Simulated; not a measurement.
# C3FN3Si at 11 levels of theory: results, times and hardware

C3FN3Si (SMILES N#C[Si](F)(C#N)C#N) has 8 atoms, and is taken here as neutral and with spin multiplicity 1. A run at the CCSD(T)/def2-TZVPP level (259 basis functions) finished in 4.4 min, on 4 threads of an Arm Neoverse V2. Every run below took under five minutes.

Neighbour distances: Si–F 1.57 Å, Si–C 1.82 Å, C–N 1.15 Å. Single points, computed with an electronic-structure code. Each one ran with 4 threads of an Arm Neoverse V2.

| Method | Basis | Energy (hartree) | Correlation energy (hartree) | HOMO–LUMO gap (eV) | Dipole (D) | Wall time | Notes |
| --- | --- | --- | --- | --- | --- | --- | --- |
| LDA | def2-TZVPP (259 functions) | −663.95009 | – | 5.30 | – | 1.1 s |  |
| BLYP-D4 | def2-TZVPP (259 functions) | −668.06896 | – | 5.53 | – | 2.0 s |  |
| B97M-V | def2-TZVPP (259 functions) | −667.97502 | – | 6.07 | – | 7.0 s |  |
| r²SCAN-D4 | def2-TZVPP (259 functions) | −667.88322 | – | 6.03 | 1.49 | 4.8 s | also forces |
| HSE06-D4 | def2-TZVPP (259 functions) | −667.53340 | – | 7.05 | – | 3.4 s |  |
| PBE0-D4 | def2-TZVPP (259 functions) | −667.55773 | – | 7.84 | – | 3.0 s |  |
| r²SCANh-D4 | def2-TZVPP (259 functions) | −667.85526 | – | 6.87 | – | 5.5 s |  |
| PBE-QIDH | def2-TZVPP (259 functions) | −667.41494 | – | – | – | 6.0 s | 12 frozen orbitals |
| MP2 | def2-QZVPP (469 functions) | −667.02166 | −1.44358 | – | – | 22 s | 12 frozen orbitals |
| RPA@PBE | def2-TZVPP (259 functions) | −667.50731 | −2.03716 | – | – | 5.5 s | 12 frozen orbitals |
| CCSD(T) | def2-TZVPP (259 functions) | −666.96678 | −1.41302 | – | – | 4.4 min | 12 frozen orbitals |

With matching settings and hardware, PBE-QIDH/def2-TZVPP took about 5.2 times as long as LDA/def2-TZVPP, RPA@PBE/def2-TZVPP about 4.8 times and CCSD(T)/def2-TZVPP about 230 times. No ratio to LDA/def2-TZVPP is drawn for r²SCAN-D4/def2-TZVPP or MP2/def2-QZVPP, since the runs differ in settings.

The CCSD(T)/def2-TZVPP run was launched with `dft run in.yaml --threads 4 --pin off --events-out ev --progress --plain --max-ram 10444MiB`.

Each time is the wall time of a single run on a host shared with other jobs, which makes it rough. The program was a development build of December 2026, and later builds may differ in speed. Unless noted, its times include a search for a lower state from other starts. Results belong to these settings; their convergence is not shown here.
